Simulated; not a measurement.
SnSiH3OCl3 at 3 levels of theory: results, times and hardware

SnSiH3OCl3 (SMILES O[SiH](Cl)[SnH]([Cl])[Cl]) has 9 atoms, and is taken here as neutral and with spin multiplicity 1. A run at the CCSD(T)/def2-SVP level (127 basis functions) finished in 24 s, on 2 threads of an Arm Neoverse V2.

Neighbour distances include: Sn–Cl 2.35 to 2.36 Å, Sn–Si 2.56 Å, Si–Cl 2.07 Å, Si–O 1.65 Å. Single points, computed with an electronic-structure code. Settings: core potential. Each one ran with 2 threads of an Arm Neoverse V2.

Method   Basis                       Energy (hartree)  Correlation energy (hartree)  Wall time  Notes
MP2      def2-TZVPP (291 functions)  −1958.92363       −1.23709                      11 s       25 frozen orbitals
CCSD(T)  def2-SVP (127 functions)    −1957.84837       −0.85413                      24 s       25 frozen orbitals

No ratio is drawn from the two times, since the runs differ in settings.

Another geometry was used too. Neighbour distances include: Sn–Cl 2.33 Å, Sn–Si 2.59 Å, Si–Cl 1.99 Å, Si–O 1.60 Å. Single point, computed with an electronic-structure code. Settings: def2-SVP (127 functions); no search from other starts; core potential. r²SCAN-D4 took 2.9 s on 2 threads of an Arm Neoverse V2. Result: energy −1960.94758 hartree, HOMO–LUMO gap 5.06 eV.

The CCSD(T)/def2-SVP run was launched with:
    dft run input.yaml --threads 2 --pin off --max-ram 6090MiB --events-out events.jsonl --progress --plain --runs-dir runs

Times are wall-clock times, each measured once on a shared host, where other jobs can slow it. The program was a development build of December 2026, and later builds may differ in speed. Unless noted, its times include a search for a lower state from other starts. The results hold for the settings shown, and need not be converged.
